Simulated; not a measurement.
The cost of calculations on AlHOI

AlHOI has 4 atoms, and is taken here as neutral and with spin multiplicity 2. A run at the CCSD(T)/def2-TZVPP level (137 basis functions) finished in 78 s, on 2 threads of an Arm Neoverse V2. Every run below took under five minutes.

Neighbour distances: Al–I 2.50 Å, Al–O 1.70 Å, O–H 0.96 Å. Single points, run with an electronic-structure code. Settings: def2-TZVPP (137 functions); unrestricted; core potential. Hardware for each run: 2 threads of an Arm Neoverse V2.

Method     Energy (hartree)  Correlation energy (hartree)  Wall time  Notes
PBE-D4     −615.86333        –                             2.1 s
r²SCAN-D4  −616.14364        –                             5.5 s
B3LYP-D4   −616.20954        –                             3.0 s
PBE0-D4    −615.90922        –                             2.8 s
ωB97M-V    −616.02961        –                             11 s
CCSD(T)    −614.95146        −0.78703                      78 s       10 frozen orbitals

No ratio to PBE-D4 is drawn for the higher levels, because of different settings or searches for a lower state.

The CCSD(T) run was launched with:
    dft run in.yaml --threads 2 --pin off --events-out ev --progress --plain --max-ram 4352MiB

Each time is the wall time of a single run on a host shared with other jobs, which makes it rough. The program was a development build of December 2026, and later builds may differ in speed. Unless noted, its times include a search for a lower state from other starts. Results belong to these settings; their convergence is not shown here.
